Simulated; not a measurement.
# C2H7BFNS: results and run times by method

C2H7BFNS has 13 atoms, and is taken here as neutral and with spin multiplicity 1. A run at the CCSD(T)/def2-TZVPP level (295 basis functions) took 3.9 s, on one NVIDIA H100 GPU and 2 threads of an AMD EPYC 7R13 (Zen 3). Every run below took under ten seconds.

Neighbour distances include: B–S 1.93 Å, C–F 1.32 Å, C–N 1.30 to 1.45 Å, B–C 1.57 Å. Single points, computed with an electronic-structure code. Each one ran with one NVIDIA H100 GPU and 2 threads of an AMD EPYC 7R13 (Zen 3).

| Method | Basis | Energy (hartree) | Correlation energy (hartree) | HOMO–LUMO gap (eV) | Dipole (D) | Wall time | Notes |
| --- | --- | --- | --- | --- | --- | --- | --- |
| PBE-D4 | def2-TZVPP (295 functions) | −657.71055 | – | 2.87 | 6.20 | 2.1 s | also forces |
| r²SCAN-D4 | def2-TZVPP (295 functions) | −658.02043 | – | 3.30 | 6.32 | 2.3 s | also forces |
| B3LYP-D4 | def2-TZVPP (295 functions) | −658.22482 | – | 4.50 | 6.40 | 2.1 s | also forces |
| PBE0-D4 | def2-TZVPP (295 functions) | −657.75977 | – | 4.97 | – | 1.9 s |  |
| ωB97X-V | def2-TZVPP (295 functions) | −658.04037 | – | 9.48 | – | 2.5 s |  |
| B2PLYP | def2-TZVPP (295 functions) | −657.85320 | – | – | – | 2.3 s | 10 frozen orbitals |
| MP2 | def2-QZVPP (565 functions) | −657.21267 | −1.16466 | – | – | 3.1 s | 10 frozen orbitals |
| CCSD(T) | def2-TZVPP (295 functions) | −657.20513 | −1.18006 | – | – | 3.9 s | 10 frozen orbitals |

No ratio to PBE-D4/def2-TZVPP is drawn for the higher levels, because of different settings or a GPU on a shared host.

The CCSD(T)/def2-TZVPP run was launched with `dft run in.yaml --threads 2 --pin off --events-out ev --progress --plain --max-ram 22528MiB --backend cuda --devices 0, --max-vram 18GiB`.

Each time is the wall time of a single run on a host shared with other jobs, which makes it rough. Other jobs may have used the GPU too. The times of the program are those of a development build of December 2026. Unless noted, its times include a search for a lower state from other starts. The results hold for the settings shown, and need not be converged.
